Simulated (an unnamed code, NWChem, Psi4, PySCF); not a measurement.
# What PBE and CCSD(T) cost for C2F4

C2F4 has 6 atoms, and is taken here with a charge of +1 and with spin multiplicity 2. A run at the CCSD(T)/def2-SVP level (84 basis functions) finished in 19 s in the unnamed code, on 1 thread of an Arm Neoverse V1.

Neighbour distances: C–F 1.26 Å, C–C 1.42 Å. Single points, computed with the unnamed code. Settings: def2-SVP (84 functions); unrestricted. Hardware for each run: 1 thread of an Arm Neoverse V1.

| Method | Energy (hartree) | Correlation energy (hartree) | Wall time | Notes |
| --- | --- | --- | --- | --- |
| BLYP | −474.76318 | – | 3.0 s |  |
| PBE | −474.35714 | – | 3.3 s |  |
| r²SCAN | −474.59494 | – | 6.6 s |  |
| HF | −472.70230 | – | 1.1 s |  |
| B3LYP | −474.79465 | – | 4.2 s |  |
| PBE0-D4 | −474.34201 | – | 4.2 s |  |
| ωB97M-V | −474.68039 | – | 16 s |  |
| B2PLYP | −474.42692 | – | 5.4 s | 6 frozen orbitals |
| MP2 | −473.66309 | −0.96079 | 1.5 s | 6 frozen orbitals |
| RPA@PBE | −474.05676 | −1.42548 | 4.2 s | 6 frozen orbitals |
| CCSD(T) | −473.70204 | −0.99974 | 19 s | 6 frozen orbitals |

No ratio to PBE is drawn for the higher levels, because of different settings or searches for a lower state. MP2 gives 96 % of the correlation energy of CCSD(T).

Another geometry was used too. Neighbour distances: C–F 1.31 Å, C–C 1.32 Å. Single points, run with Psi4 1.11. Settings: 6-31G* (84 functions); unrestricted.

| Method | Energy (hartree) | Correlation energy (hartree) | Notes |
| --- | --- | --- | --- |
| PBE | −474.69358 | – | also forces |
| TPSS | −475.18903 | – | also forces |
| HF | −473.05817 | – | also forces |
| BHLYP | −474.93749 | – | also forces |
| DSD-PBEP86 | −474.31416 | – | 6 frozen orbitals; density fitting for correlation |
| MP2 | −473.96264 | −0.90447 | 6 frozen orbitals |
| MP3 | −473.95274 | −0.89456 | 6 frozen orbitals |
| CCSD | −473.97370 | −0.91553 | 6 frozen orbitals |

MP2 gives 99 % of the correlation energy of CCSD.

The geometry is the same as just above. Single points, computed with PySCF 2.14.0. Settings: 6-31G* (84 functions); unrestricted.

| Method | Energy (hartree) | Correlation energy (hartree) | Notes |
| --- | --- | --- | --- |
| PBE | −474.69358 | – |  |
| r²SCAN | −474.94000 | – |  |
| B3LYP | −475.13115 | – |  |
| B2PLYP | −474.75689 | – | 6 frozen orbitals |
| CCSD(T) | −473.99971 | −0.94153 | 6 frozen orbitals |

The geometry is the same as just above. Single points, run with NWChem 7.3.0. Settings: 6-31G* (84 functions); unrestricted.

| Method | Energy (hartree) | Correlation energy (hartree) | Notes |
| --- | --- | --- | --- |
| PBE | −474.69358 | – |  |
| r²SCAN | −474.94000 | – |  |
| HF | −473.05818 | – |  |
| PBE0 | −474.67888 | – |  |
| B2PLYP | −474.75689 | – | 6 frozen orbitals |
| MP2 | −473.96264 | −0.90447 | 6 frozen orbitals |
| MP3 | −473.95274 | −0.89456 | 6 frozen orbitals |

The CCSD(T)/def2-SVP run was launched with `dft run molecule.yaml --threads 1 --pin off --max-ram 3480MiB --events-out events.jsonl --progress --plain --runs-dir runs`.

Times are wall-clock times, each measured once on a shared host, where other jobs can slow it. The times of the unnamed code are those of a development build of December 2026. Unless noted, its times include a search for a lower state from other starts. Results belong to these settings; their convergence is not shown here.
